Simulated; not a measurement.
# The cost of calculations on CH7ClGaN

CH7ClGaN has 11 atoms, and is taken here as neutral and with spin multiplicity 1. A geometry optimisation at the PBE0-D4/def2-SVP level (113 basis functions) needed 42 s, on 2 threads of an Intel Xeon Platinum 8488C (Sapphire Rapids). Every run below took under a minute.

Neighbour distances at the start include: Ga–N 1.89 Å, C–N 1.45 Å, Ga–H 1.56 Å, Cl–H 1.32 Å. No bond of normal length joins CH6GaN and HCl, which come within 2.31 Å. Geometry optimisation, computed with an electronic-structure code. Settings: def2-SVP (113 functions). PBE0-D4 took 42 s on 2 threads of an Intel Xeon Platinum 8488C (Sapphire Rapids). Result: energy −2481.21769 hartree, dipole 5.89 D.

Neighbour distances at the start include: Ga–N 1.91 Å, C–N 1.47 Å, Ga–H 1.57 Å, Cl–H 1.32 Å. No bond of normal length joins CH6GaN and HCl, which come within 2.31 Å. Geometry optimisation, run with an electronic-structure code. Settings: def2-SVP (113 functions). BLYP took 24 s on 2 threads of an Intel Xeon 6985P-C (Granite Rapids). Result: energy −2481.72543 hartree, dipole 5.75 D.

The PBE0-D4 run was launched with `dft run input.yaml --threads 2 --pin off --max-ram 3072MiB --backend cpu --events-out ev --progress --plain --runs-dir out`.

Each time is the wall time of a single run on a host shared with other jobs, which makes it rough. The program was a development build of December 2026, and later builds may differ in speed. Unless noted, its times include a search for a lower state from other starts. The results hold for the settings shown, and need not be converged.
